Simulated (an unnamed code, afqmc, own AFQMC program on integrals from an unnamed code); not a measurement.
# The cost of calculations on NiH2O

NiH2O has 4 atoms, and is taken here as neutral and with spin multiplicity 3, which need not be its ground state. A run at the CCSDT(Q)/def2-SVP level (55 basis functions) took 18 s in the unnamed code, on one NVIDIA H100 GPU and 1 thread of an AMD EPYC 7R13 (Zen 3).

Neighbour distances: Ni–O 2.15 Å, O–H 0.96 Å. Single points, run with the unnamed code. Settings: unrestricted.

| Method | Basis | Energy (hartree) | Correlation energy (hartree) | Wall time | Hardware | Notes |
| --- | --- | --- | --- | --- | --- | --- |
| PBE | def2-TZVP (88 functions) | −1584.42939 | – | 31 s | 1 thread, AMD EPYC 7R13 (Zen 3) |  |
| r²SCAN | def2-TZVP (88 functions) | −1584.69332 | – | 44 s | 1 thread, AMD EPYC 7R13 (Zen 3) |  |
| B3LYP | def2-TZVP (88 functions) | −1584.80042 | – | 24 s | 1 thread, AMD EPYC 7R13 (Zen 3) |  |
| PBE0 | def2-TZVP (88 functions) | −1584.42795 | – | 11 s | 1 thread, AMD EPYC 7R13 (Zen 3) |  |
| ωB97M-V | def2-TZVP (88 functions) | −1584.63307 | – | 1.8 min | 1 thread, AMD EPYC 7R13 (Zen 3) |  |
| B2PLYP | def2-TZVP (88 functions) | −1584.39540 | – | 15 s | 1 thread, AMD EPYC 7R13 (Zen 3) | 10 frozen orbitals |
| CCSD(T) | def2-TZVPP (123 functions) | −1583.51385 | −0.65022 | 28 s | 1 × NVIDIA H100 + 1 thread, AMD EPYC 7R13 (Zen 3) | 10 frozen orbitals |
| CCSDT(Q) | def2-SVP (55 functions) | −1583.01914 | −0.41978 | 18 s | 1 × NVIDIA H100 + 1 thread, AMD EPYC 7R13 (Zen 3) | 10 frozen orbitals |

No ratio to PBE/def2-TZVP is drawn for the higher levels, because of different hardware or settings or searches for a lower state. The T1 diagnostic reaches 0.048, so coupled cluster is less dependable here than usual.

The geometry is the same as above. Single point, run with afqmc (an in-house AFQMC program). Settings: def2-TZVP (88 functions); unrestricted; 18 correlated electrons; integrals made beforehand. AFQMC/HF (phaseless, with the HF trial state; statistical error 1.19 millihartree) result: energy −1583.43820 hartree.

The CCSDT(Q)/def2-SVP run was launched with `dft run in.yaml --threads 1 --pin off --events-out ev --progress --plain --max-ram 16896MiB --backend cuda --devices 0, --max-vram 18GiB`.

Each time is the wall time of a single run on a shared host, where other jobs can slow it. Other jobs may have used the GPU too. The times of the unnamed code are those of a development build of December 2026. Unless noted, its times include a search for a lower state from other starts. The results hold for the settings shown, and need not be converged.
